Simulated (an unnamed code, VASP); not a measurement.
# What r²SCAN cost for MoTl2O4

The system is a crystal of composition MoTl2O4. A relaxation of cell and atoms at the r²SCAN+rVV10 level (7 atoms, 6×6×6 k mesh) needed 1.8 min in the unnamed code, on 4 threads of an Arm Neoverse V2.

Starting cell: 7 atoms, space group I-4, edges of 7.172 Å, angles of 134.6°, 134.6° and 66.1°, 26.29 Å³ per atom. Relaxation of cell and atoms, computed with the unnamed code. Settings: plane waves to 500 eV with PAW; a 6×6×6 k mesh; no spin polarisation. r²SCAN+rVV10 took 1.8 min on 4 threads of an Arm Neoverse V2. Result: relaxed volume 25.89 Å³/atom, gap 3.06 eV.

The cell is the same as at the start above. Single point with forces and stress, computed with VASP 6.6.1. Settings: plane waves to 600 eV with PAW (Mo_sv, O, Tl_d); a 6×6×6 k mesh; no spin polarisation; PBEsol. Result: gap 2.88 eV, pressure 0.1 GPa, largest force 0.099 eV/Å.

The r²SCAN+rVV10 run was launched with `dft run input.yaml --threads 4 --pin off --max-ram 4608MiB --backend cpu --events-out ev --progress --plain --runs-dir out`.

Times are wall-clock times, each measured once on a shared host, where other jobs can slow it. The unnamed code was a development build of December 2026, and later builds may differ in speed. Gaps are read on the k mesh, which can miss the band edges. The results hold for the settings shown, and need not be converged.
